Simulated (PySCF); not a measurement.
What ωB97X-D and B3LYP cost for C8H7F3S2Si

C8H7F3S2Si (SMILES Cc1sc2scc(C(F)(F)F)c2c1[SiH3]) has 21 atoms, and is taken here as neutral and with spin multiplicity 1. A run at the B3LYP/def2-SVP level (243 basis functions) took 40 s in PySCF, on 1 thread of an Arm Neoverse V1. Every run below took under five minutes.

Neighbour distances include: C–S 1.71 to 1.76 Å, Si–C 1.89 Å, C–F 1.34 to 1.35 Å, C–C 1.36 to 1.49 Å. NMR calculation, run with PySCF 2.14.0 (with in-house routines). Settings: 6-31G* (222 functions); density fitting. ωB97X-D took 2.1 min on 1 thread of an Arm Neoverse V1. Result: mean C shielding 78.7 ppm, mean H shielding 28.27 ppm, HOMO–LUMO gap 9.27 eV.

The geometry is the same as above. Single point, run with PySCF 2.14.0 (with in-house routines). Settings: def2-SVP (243 functions); density fitting. B3LYP took 40 s on 1 thread of an Arm Neoverse V1. Result: energy −1693.71379 hartree, HOMO–LUMO gap 5.44 eV, dipole 2.32 D.

Each time is the wall time of a single run on a host shared with other jobs, which makes it rough. The results hold for the settings shown, and need not be converged.
